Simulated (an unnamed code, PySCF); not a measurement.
# Timings for CH9GaSi2: PBE, CCSD(T) and more

CH9GaSi2 (SMILES [SiH3]C[SiH2][GaH2]) has 13 atoms, and is taken here as neutral and with spin multiplicity 1. A run at the CCSD(T)/def2-TZVPP level (289 basis functions) needed 5.0 min in the unnamed code, on 4 threads of an Arm Neoverse V1.

Neighbour distances include: Ga–Si 2.42 Å, Si–C 1.86 to 1.90 Å, Ga–H 1.57 to 1.58 Å, Si–H 1.48 to 1.52 Å. Single points, run with the unnamed code. Each one ran with 4 threads of an Arm Neoverse V1.

| Method | Basis | Energy (hartree) | Correlation energy (hartree) | HOMO–LUMO gap (eV) | Dipole (D) | Wall time | Notes |
| --- | --- | --- | --- | --- | --- | --- | --- |
| LDA | def2-TZVPP (289 functions) | −2541.58704 | – | 3.74 | – | 1.9 s |  |
| BLYP-D4 | def2-TZVPP (289 functions) | −2547.42168 | – | 3.92 | – | 3.0 s |  |
| B97M-V | def2-TZVPP (289 functions) | −2546.86891 | – | 4.37 | – | 15 s |  |
| r²SCAN-D4 | def2-TZVPP (289 functions) | −2547.28916 | – | 4.39 | 1.89 | 7.5 s | also forces |
| HSE06-D4 | def2-TZVPP (289 functions) | −2546.81684 | – | 5.00 | – | 6.0 s |  |
| PBE0-D4 | def2-TZVPP (289 functions) | −2546.83492 | – | 5.76 | – | 6.0 s |  |
| r²SCAN0-D4 | def2-TZVPP (289 functions) | −2547.25478 | – | 6.05 | – | 8.0 s |  |
| PBE-QIDH | def2-TZVPP (289 functions) | −2546.31278 | – | – | – | 9.0 s | 20 frozen orbitals |
| MP2 | def2-QZVPP (556 functions) | −2545.25296 | −0.95161 | – | – | 49 s | 20 frozen orbitals |
| RPA@PBE | def2-TZVPP (289 functions) | −2545.37655 | −1.21146 | – | – | 7.5 s | 20 frozen orbitals |
| CCSD(T) | def2-TZVPP (289 functions) | −2545.00182 | −0.76081 | – | – | 5.0 min | 20 frozen orbitals |

On like hardware and at like settings, PBE-QIDH/def2-TZVPP took about 4.8 times as long as LDA/def2-TZVPP, RPA@PBE/def2-TZVPP about 4.0 times and CCSD(T)/def2-TZVPP about 160 times. No ratio to LDA/def2-TZVPP is drawn for r²SCAN-D4/def2-TZVPP or MP2/def2-QZVPP, since the runs differ in settings.

Another geometry was used too. Neighbour distances include: Ga–Si 2.41 Å, Si–C 1.90 to 1.92 Å, Ga–H 1.62 Å, Si–H 1.46 to 1.48 Å. Single points with forces, run with PySCF 2.14.0. Each one ran with 1 thread of an Intel Xeon at 2.5 GHz (Skylake/Cascade Lake).

| Method | Basis | Energy (hartree) | HOMO–LUMO gap (eV) | Dipole (D) |
| --- | --- | --- | --- | --- |
| PBE | def2-TZVP (207 functions) | −2546.69808 | 3.70 | 1.33 |
| HF | def2-SVP (127 functions) | −2543.73999 | 11.01 | 1.24 |
| PBE0 | def2-SVP (127 functions) | −2546.31853 | 5.60 | 1.23 |

The CCSD(T)/def2-TZVPP run was launched with `dft run in.yaml --threads 4 --pin off --events-out ev --progress --plain --max-ram 10444MiB`.

Each time is the wall time of a single run on a host shared with other jobs, which makes it rough. The unnamed code was a development build of December 2026, and later builds may differ in speed. Unless noted, its times include a search for a lower state from other starts. Results belong to these settings; their convergence is not shown here.
